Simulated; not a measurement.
# The cost of calculations on WH2OCl3F

WH2OCl3F has 8 atoms, and is taken here as neutral and with spin multiplicity 1. A geometry optimisation at the PBE0-D4/def2-SVP level (124 basis functions) took 3.3 min, on 2 threads of an Arm Neoverse V1.

Neighbour distances at the start include: W–Cl 2.39 Å, W–F 1.85 Å, W–O 1.94 Å, W–H 1.72 Å. Geometry optimisation, run with an electronic-structure code. Settings: def2-SVP (124 functions); core potential. PBE0-D4 took 3.3 min on 2 threads of an Arm Neoverse V1. Result: energy −1622.92872 hartree, dipole 3.02 D.

Neighbour distances at the start include: W–Cl 2.33 to 2.38 Å, W–F 1.87 Å, W–O 1.86 Å, W–H 1.71 Å. Geometry optimisation, computed with an electronic-structure code. Settings: def2-SVP (124 functions); core potential. BLYP-D4 took 29 s on 4 threads of an Arm Neoverse V2. Result: energy −1623.56491 hartree, dipole 3.53 D.

The PBE0-D4 run was launched with `dft run input.yaml --threads 2 --pin off --max-ram 3072MiB --backend cpu --events-out ev --progress --plain --runs-dir out`.

Times are wall-clock times, each measured once on a host shared with other jobs, which makes it rough. The times of the program are those of a development build of December 2026. Unless noted, its times include a search for a lower state from other starts. Results belong to these settings; their convergence is not shown here.
